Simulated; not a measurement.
# How long does PBE0 take for TaOF3?

TaOF3 has 5 atoms, and is taken here with a charge of +1 and with spin multiplicity 2. A run at the PBE0/def2-TZVPD level (203 basis functions) needed 2.4 min, on 2 threads of an Arm Neoverse V2. Every run below took under five minutes.

Neighbour distances: Ta–F 1.87 Å, Ta–O 1.71 Å. Single point, computed with an electronic-structure code. Settings: def2-TZVPD (203 functions); unrestricted; core potential. PBE0 took 2.4 min on 2 threads of an Arm Neoverse V2. Result: energy −431.39660 hartree.

Neighbour distances: Ta–F 1.87 Å, Ta–O 1.71 Å. Single point with forces, run with an electronic-structure code. Settings: def2-SVPD (127 functions); unrestricted; scalar-relativistic; core potential. LDA took 9.0 s on 4 threads of an Intel Xeon Platinum 8259CL (Cascade Lake). Result: energy −429.08599 hartree.

The PBE0/def2-TZVPD run was launched with `dft run input.yaml --threads 2 --pin off --max-ram 5220MiB --events-out events.jsonl --progress --plain --runs-dir runs`.

Times are wall-clock times, each measured once on a host shared with other jobs, which makes it rough. The program was a development build of December 2026, and later builds may differ in speed. Unless noted, its times include a search for a lower state from other starts. Results belong to these settings; their convergence is not shown here.
